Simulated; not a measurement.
# Timings for GaSiHOF: HF and r²SCAN

GaSiHOF (SMILES [F][Ga][O][SiH]) has 5 atoms, and is taken here as neutral and with spin multiplicity 2. A run at the r²SCAN-D4/def2-SVP level (83 basis functions) finished in 4.8 s, on 1 thread of an Intel Xeon Platinum 8259CL (Cascade Lake).

Neighbour distances: Ga–F 1.87 Å, Ga–O 2.28 Å, Si–O 1.52 Å, Si–H 1.47 Å. Single points, computed with an electronic-structure code. Settings: unrestricted. Each one ran with 1 thread of an Intel Xeon Platinum 8259CL (Cascade Lake).

| Method | Basis | Energy (hartree) | Wall time | Notes |
| --- | --- | --- | --- | --- |
| r²SCAN-D4 | def2-SVP (83 functions) | −2389.43582 | 4.8 s | no search from other starts |
| HF | STO-3G (38 functions) | −2358.94838 | 21 s |  |

No ratio is drawn from the two times, since the runs differ in settings. ⟨S²⟩ of the unrestricted determinant reaches 1.92, against 0.75 for a pure spin state.

The r²SCAN-D4/def2-SVP run was launched with `dft run input.yaml --threads 1 --pin off --max-ram 2610MiB --events-out events.jsonl --progress --plain --runs-dir runs`.

Each time is the wall time of a single run on a host shared with other jobs, which makes it rough. The program was a development build of December 2026, and later builds may differ in speed. Unless noted, its times include a search for a lower state from other starts. Results belong to these settings; their convergence is not shown here.
